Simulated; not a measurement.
# The cost of calculations on Rb2ICl

The system is a crystal of composition Rb2ICl. A run at the G₀W₀@PBE level (4 atoms, 4×4×2 k mesh) finished in 14 min, on 2 threads of an Arm Neoverse N1.

Cell: 4 atoms, space group P4/mmm, edges of 5.005, 5.005 and 7.079 Å, angles of 90°, 44.34 Å³ per atom. Single points, run with an electronic-structure code. Settings: no spin polarisation. Each one ran with 2 threads of an Arm Neoverse N1.

| Method | Basis | k mesh | Gap (eV) | Pressure (GPa) | Wall time | Notes |
| --- | --- | --- | --- | --- | --- | --- |
| PBE | PAW, 420 eV | 6×6×4 | 4.15 | 0.4 | 19 s | also forces, stress and bands on a path |
| r²SCAN | PAW, 500 eV | 6×6×4 | 4.72 | 0.0 | 23 s | also forces, stress and bands on a path |
| HSE06 | PAW, 420 eV | 4×4×4 | 5.18 | 0.2 | 8.0 min | also forces, stress and bands on a path |
| PBE0 | PAW, 420 eV | 4×4×4 | 5.89 | 0.2 | 7.9 min | also forces, stress and bands on a path |
| G₀W₀@PBE | PAW, 420 eV | 4×4×2 | 6.45 | – | 14 min | 529 empty bands; screening to 120 eV; contour deformation |

No ratio to PBE is drawn for the higher levels, since the runs differ in settings. The 6.45 eV of G₀W₀@PBE is a quasiparticle gap; its starting point has 4.15 eV.

Starting cell: 4 atoms, space group P4/mmm, edges of 5.064, 5.064 and 7.161 Å, angles of 90°, 45.90 Å³ per atom. Relaxation of cell and atoms, computed with an electronic-structure code. Settings: plane waves to 500 eV with PAW; a 4×4×4 k mesh; no spin polarisation. r²SCAN took 42 s on 2 threads of an Arm Neoverse N1. Result: relaxed volume 44.34 Å³/atom, gap 4.72 eV.

The G₀W₀@PBE run was launched with `dft run input.yaml --threads 2 --pin off --max-ram 2211MiB --backend cpu --events-out ev --progress --plain --runs-dir out`.

Times are wall-clock times, each measured once on a shared host, where other jobs can slow it. The program was a development build of December 2026, and later builds may differ in speed. Gaps are read on the k mesh, which can miss the band edges. The results hold for the settings shown, and need not be converged.
